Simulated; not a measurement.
# What HF and r²SCAN cost for C5H8Cl2O

C5H8Cl2O (SMILES COC1CC(Cl)C1Cl) has 16 atoms, and is taken here as neutral and with spin multiplicity 1. A run at the r²SCAN-D4/def2-SVP level (160 basis functions) finished in 2.2 s, on 4 threads of an Arm Neoverse V2. Every run below took under ten seconds.

Neighbour distances: C–Cl 1.77 Å, C–O 1.39 to 1.41 Å, C–C 1.53 to 1.55 Å, C–H 1.09 to 1.10 Å. Single points, computed with an electronic-structure code. Hardware for each run: 4 threads of an Arm Neoverse V2.

| Method | Basis | Energy (hartree) | Wall time | Notes |
| --- | --- | --- | --- | --- |
| r²SCAN-D4 | def2-SVP (160 functions) | −1190.23305 | 2.2 s | no search from other starts |
| HF | STO-3G (56 functions) | −1174.69081 | 0.20 s |  |

No cost ratio is given, since the runs differ in settings.

The r²SCAN-D4/def2-SVP run was launched with `dft run input.yaml --threads 4 --pin off --max-ram 7830MiB --events-out events.jsonl --progress --plain --runs-dir runs`.

Each time is the wall time of a single run on a host shared with other jobs, which makes it rough. The times of the program are those of a development build of December 2026. Unless noted, its times include a search for a lower state from other starts. The results hold for the settings shown, and need not be converged.
